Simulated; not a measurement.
# The cost of calculations on C8H15BF4N2

C8H15BF4N2 (SMILES CCCCn1cc[n+](C)c1.F[B-](F)(F)F) has 30 atoms, and is taken here as neutral and with spin multiplicity 3, which need not be its ground state. A run at the PBE0-D4/def2-SVP level (285 basis functions) finished in 42 s, on 4 threads of an Arm Neoverse V1. Every run below took under a minute.

Neighbour distances: B–F 1.37 to 1.45 Å, C–N 1.34 to 1.47 Å, C–C 1.38 to 1.53 Å, C–H 1.09 to 1.11 Å. No bond of normal length joins C8H15N2 and BF4, which come within 1.93 Å. Single points, run with an electronic-structure code. Settings: def2-SVP (285 functions); unrestricted; no search from other starts. Each one ran with 4 threads of an Arm Neoverse V1.
- PBE-D4 (started from an earlier run): 43 s; energy −846.09409 hartree
- PBE0-D4: 42 s; energy −846.15135 hartree

No cost ratio is given, since the runs differ in settings.

The PBE0-D4 run was launched with `dft run in.yaml --threads 4 --pin off --events-out ev --progress --plain --max-ram 6963MiB`.

Each time is the wall time of a single run on a host shared with other jobs, which makes it rough. The times of the program are those of a development build of December 2026. Results belong to these settings; their convergence is not shown here.
